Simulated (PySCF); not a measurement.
# How long does PBE0 take for C7H13B?

C7H13B (SMILES BC1CC2CCCC12) has 21 atoms, and is taken here as neutral and with spin multiplicity 1. An NMR calculation at the PBE0/pcSseg-1 level (201 basis functions) needed 42 s in PySCF, on 1 thread of an Arm Neoverse V1.

Neighbour distances: C–C 1.53 to 1.56 Å, B–C 1.55 Å, C–H 1.10 to 1.12 Å, B–H 1.21 Å. NMR calculations, computed with PySCF 2.14.0 (with in-house routines). Settings: pcSseg-1 (201 functions); density fitting. Hardware for each run: 1 thread of an Arm Neoverse V1.
- CAM-B3LYP: 41 s; mean C shielding 145.9 ppm, mean H shielding 28.65 ppm, HOMO–LUMO gap 9.34 eV
- PBE0 (also field gradients): 42 s; mean C shielding 147.4 ppm, mean H shielding 28.51 ppm, HOMO–LUMO gap 6.83 eV

No ratio is drawn from the two times, since the runs differ in settings.

Each time is the wall time of a single run on a host shared with other jobs, which makes it rough. The results hold for the settings shown, and need not be converged.
